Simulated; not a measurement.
# The cost of calculations on C3H6B

C3H6B has 10 atoms, and is taken here with a charge of +1 and with spin multiplicity 1. A run at the CCSD(T)/def2-TZVPP level (208 basis functions) took 64 s, on 2 threads of an Arm Neoverse V2.

Neighbour distances: C–C 1.37 to 1.46 Å, B–C 1.43 Å, C–H 1.09 to 1.10 Å, B–H 1.17 Å. Single points, run with an electronic-structure code. Settings: def2-TZVPP (208 functions). Each one ran with 2 threads of an Arm Neoverse V2.

| Method | Energy (hartree) | Correlation energy (hartree) | HOMO–LUMO gap (eV) | Wall time | Notes |
| --- | --- | --- | --- | --- | --- |
| PBE-D4 | −142.27591 | – | – | 1.9 s |  |
| r²SCAN-D4 | −142.38867 | – | – | 3.9 s |  |
| B3LYP-D4 | −142.50375 | – | – | 2.3 s |  |
| PBE0-D4 | −142.29867 | – | 5.97 | 2.4 s |  |
| ωB97M-V | −142.40339 | – | – | 7.5 s |  |
| CCSD(T) | −142.14276 | −0.61848 | – | 64 s | 4 frozen orbitals |

On like hardware and at like settings, r²SCAN-D4 took about 2.0 times as long as PBE-D4, ωB97M-V about 3.9 times and CCSD(T) about 33 times.

The CCSD(T) run was launched with `dft run in.yaml --threads 2 --pin off --events-out ev --progress --plain --max-ram 4352MiB`.

Times are wall-clock times, each measured once on a host shared with other jobs, which makes it rough. The program was a development build of December 2026, and later builds may differ in speed. Unless noted, its times include a search for a lower state from other starts. Results belong to these settings; their convergence is not shown here.
